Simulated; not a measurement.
# The cost of calculations on Cl2

Cl2 has 2 atoms, and is taken here with a charge of +2 and with spin multiplicity 1. A run at the ωB97X/aug-pcseg-2 level (100 basis functions) finished in 1.2 s, on 2 threads of an AMD EPYC 7R13 (Zen 3).

Neighbour distances: Cl–Cl 1.88 Å. Single points, run with an electronic-structure code. Each one ran with 2 threads of an AMD EPYC 7R13 (Zen 3).

| Method | Basis | Energy (hartree) | Wall time | Notes |
| --- | --- | --- | --- | --- |
| RPBE | def2-mTZVPP (54 functions) | −919.12921 | 0.40 s |  |
| ωB97X | aug-pcseg-2 (100 functions) | −921.74286 | 1.2 s | density fitting; scalar-relativistic; also forces |

No cost ratio is given, since the runs differ in settings.

The ωB97X/aug-pcseg-2 run was launched with `dft run in.yaml --threads 2 --pin off --events-out ev --progress --plain --max-ram 32768MiB --backend cpu`.

Times are wall-clock times, each measured once on a host shared with other jobs, which makes it rough. The times of the program are those of a development build of December 2026. Unless noted, its times include a search for a lower state from other starts. The results hold for the settings shown, and need not be converged.
